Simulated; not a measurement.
# The cost of calculations on Li2HfO3

The system is a crystal of composition Li2HfO3. A run at the r²SCAN level (12 atoms, 6×6×6 k mesh) finished in 61 s, on 1 thread of an Intel Xeon Platinum 8259CL (Cascade Lake). Every run below took under five minutes.

Cell: 12 atoms, space group C2/c, edges of 5.273, 5.273 and 5.429 Å, angles of 101.7°, 101.7° and 117.7°, 10.25 Å³ per atom. Single points with forces and stress, run with an electronic-structure code. Settings: no spin polarisation. Hardware for each run: 1 thread of an Intel Xeon Platinum 8259CL (Cascade Lake).

| Method | Basis | k mesh | Gap (eV) | Pressure (GPa) | Largest force (eV/Å) | Wall time |
| --- | --- | --- | --- | --- | --- | --- |
| PBE | PAW, 420 eV | 4×4×4 | 4.39 | 0.0 | 0.001 | 11 s |
| r²SCAN | PAW, 500 eV | 6×6×6 | 4.93 | −4.2 | 0.245 | 61 s |

No cost ratio is given, since the runs differ in settings.

Starting cell: 12 atoms, space group C2/c, edges of 5.214, 5.214 and 5.338 Å, angles of 101.1°, 101.1° and 118.4°, 9.86 Å³ per atom. Relaxation of cell and atoms, run with an electronic-structure code. Settings: plane waves to 500 eV with PAW; a 6×6×6 k mesh; no spin polarisation. r²SCAN+rVV10 took 2.4 min on 4 threads of an Arm Neoverse V1. Result: relaxed volume 9.81 Å³/atom, gap 4.89 eV.

The r²SCAN run was launched with `dft run input.yaml --threads 1 --pin off --max-ram 2560MiB --backend cpu --events-out ev --progress --plain --runs-dir out`.

Each time is the wall time of a single run on a host shared with other jobs, which makes it rough. The times of the program are those of a development build of December 2026. Gaps are read on the k mesh, which can miss the band edges. The results hold for the settings shown, and need not be converged.
